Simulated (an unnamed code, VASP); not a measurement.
# Timings for RbAuBr3: PBEsol and r²SCAN

The system is a crystal of composition RbAuBr3. A relaxation of cell and atoms at the r²SCAN+rVV10 level (10 atoms, 4×4×4 k mesh) took 2.5 min in the unnamed code, on 4 threads of an Arm Neoverse V1.

Starting cell: 10 atoms, space group R-3, edges of 8.308 Å, angles of 52.1°, 33.03 Å³ per atom. Relaxation of cell and atoms, run with the unnamed code. Settings: plane waves to 500 eV with PAW; a 4×4×4 k mesh; no spin polarisation. r²SCAN+rVV10 took 2.5 min on 4 threads of an Arm Neoverse V1. Result: relaxed volume 32.51 Å³/atom, no gap.

The cell is the same as at the start above. Single point with forces and stress, run with VASP 6.6.1. Settings: plane waves to 500 eV with PAW (Au, Br, Rb_sv); a 4×4×4 k mesh; no spin polarisation; PBEsol. Result: no gap, pressure 0.0 GPa, largest force 0.011 eV/Å.

The r²SCAN+rVV10 run was launched with `dft run input.yaml --threads 4 --pin off --max-ram 4608MiB --backend cpu --events-out ev --progress --plain --runs-dir out`.

Each time is the wall time of a single run on a host shared with other jobs, which makes it rough. The unnamed code was a development build of December 2026, and later builds may differ in speed. The results hold for the settings shown, and need not be converged.
